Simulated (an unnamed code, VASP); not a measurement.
# The cost of calculations on CoBi

The system is a crystal of composition CoBi. A run at the HSE06 level (2 atoms, 6×6×6 k mesh) took 4.3 min in the unnamed code, on 1 thread of an Arm Neoverse V1.

Cell: 2 atoms, space group F-43m, edges of 4.152 Å, angles of 60°, 25.32 Å³ per atom. Single points with forces and stress, computed with the unnamed code. Each one ran with 1 thread of an Arm Neoverse V1.
- PBE (plane waves to 420 eV with PAW; 12×12×12 mesh; no spin polarisation): 7.0 s; no gap, pressure 0.0 GPa
- r²SCAN (plane waves to 500 eV with PAW; 12×12×12 mesh; no spin polarisation; also fields on a grid): 24 s; no gap, pressure −2.1 GPa
- HSE06 (plane waves to 420 eV with PAW; 6×6×6 mesh; spin-polarised; also populations): 4.3 min; no gap, pressure 9.4 GPa, net moment 2.00 μB

No ratio to PBE is drawn for r²SCAN or HSE06, since the runs differ in settings.

The cell is the same as above. Single points with populations, computed with VASP 6.6.1. Settings: plane waves to 520 eV with PAW (Bi_d, Co); spin-polarised.
- PBE (12×12×12 mesh): no gap, pressure 0.0 GPa, net moment 0.00 μB
- r²SCAN (12×12×12 mesh): no gap, pressure −2.1 GPa, net moment 0.00 μB
- HSE06 (6×6×6 mesh): no gap, pressure 9.3 GPa, net moment 2.00 μB

The HSE06 (unnamed code) run was launched with `dft run input.yaml --threads 1 --pin off --max-ram 2560MiB --backend cpu --events-out ev --progress --plain --runs-dir out`.

Each time is the wall time of a single run on a host shared with other jobs, which makes it rough. The times of the unnamed code are those of a development build of December 2026. Some runs may not have reached the lowest state. Results belong to these settings; their convergence is not shown here.
